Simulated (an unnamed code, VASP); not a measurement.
# What PBE and B3LYP cost for GaP

The system is a crystal of composition GaP. A run at the B3LYP level (2 atoms, 4×4×5 k mesh) finished in 19 s in the unnamed code, on one NVIDIA H100 GPU and 2 threads of an AMD EPYC 7R13 (Zen 3).

Cell: 2 atoms, space group P4/mmm, edges of 3.457, 3.457 and 2.803 Å, angles of 90°, 16.74 Å³ per atom. Single points with forces and stress, run with the unnamed code. Settings: plane waves to 420 eV with PAW; no spin polarisation.

| Method | k mesh | Gap (eV) | Pressure (GPa) | Wall time | Hardware | Notes |
| --- | --- | --- | --- | --- | --- | --- |
| PBE | 8×8×9 | none | −0.2 | 1.8 s | 1 thread, Intel Xeon at 2.3 GHz |  |
| HF | 4×4×5 | none | 7.7 | 24 s | 1 × NVIDIA H100 + 2 threads, AMD EPYC 7R13 (Zen 3) | also fields on a grid |
| B3LYP | 4×4×5 | none | 6.3 | 19 s | 1 × NVIDIA H100 + 2 threads, AMD EPYC 7R13 (Zen 3) | also fields on a grid |
| HSE06 | 4×4×5 | none | −1.2 | 27 s | 1 × NVIDIA H100 + 2 threads, AMD EPYC 7R13 (Zen 3) | also bands on a path |
| PBEsol0 | 4×4×5 | none | −3.2 | 10 s | 1 × NVIDIA H100 + 2 threads, AMD EPYC 7R13 (Zen 3) | also fields on a grid |

No ratio to PBE is drawn for B3LYP, HSE06 or PBEsol0, since the runs differ in hardware and settings.

The starting cell is the same as above. Relaxation of cell and atoms, computed with VASP 6.6.1. Settings: plane waves to 500 eV with PAW (Ga_d, P); a 4×4×5 k mesh; no spin polarisation; PBE0. Result: relaxed volume 16.32 Å³/atom, no gap.

PBE0 includes a first relaxation with PBE.

Each step of the PBE0 run was launched with `mpirun -np 1 vasp_std > vasp.out`.

Each time is the wall time of a single run on a host shared with other jobs, which makes it rough. Other jobs may have used the GPU too. The unnamed code was a development build of December 2026, and later builds may differ in speed. The 4×4×5 mesh is coarse, and a denser one would cost more. The results hold for the settings shown, and need not be converged.
